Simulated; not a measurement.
# CH3AlGeSi at 2 levels of theory: results, times and hardware

CH3AlGeSi has 7 atoms, and is taken here as neutral and with spin multiplicity 1. A run at the r²SCAN-D4/def2-SVP level (97 basis functions) finished in 5.4 s, on 1 thread of an Intel Xeon at 2.5 GHz (Skylake/Cascade Lake). Every run below took under ten seconds.

Neighbour distances include: Al–Ge 2.47 Å, Ge–C 1.92 Å, Al–Si 2.46 Å, Si–C 1.84 Å. Single points, computed with an electronic-structure code. Each run used 1 thread of an Intel Xeon at 2.5 GHz (Skylake/Cascade Lake).

| Method | Basis | Energy (hartree) | HOMO–LUMO gap (eV) | Wall time | Notes |
| --- | --- | --- | --- | --- | --- |
| r²SCAN-D4 | def2-SVP (97 functions) | −2648.20418 | 1.63 | 5.4 s | no search from other starts |
| HF | STO-3G (44 functions) | −2615.35102 | – | 1.3 s |  |

No ratio is drawn from the two times, since the runs differ in settings.

The r²SCAN-D4/def2-SVP run was launched with `dft run input.yaml --threads 1 --pin off --max-ram 2610MiB --events-out events.jsonl --progress --plain --runs-dir runs`.

Each time is the wall time of a single run on a shared host, where other jobs can slow it. The times of the program are those of a development build of December 2026. Unless noted, its times include a search for a lower state from other starts. The results hold for the settings shown, and need not be converged.
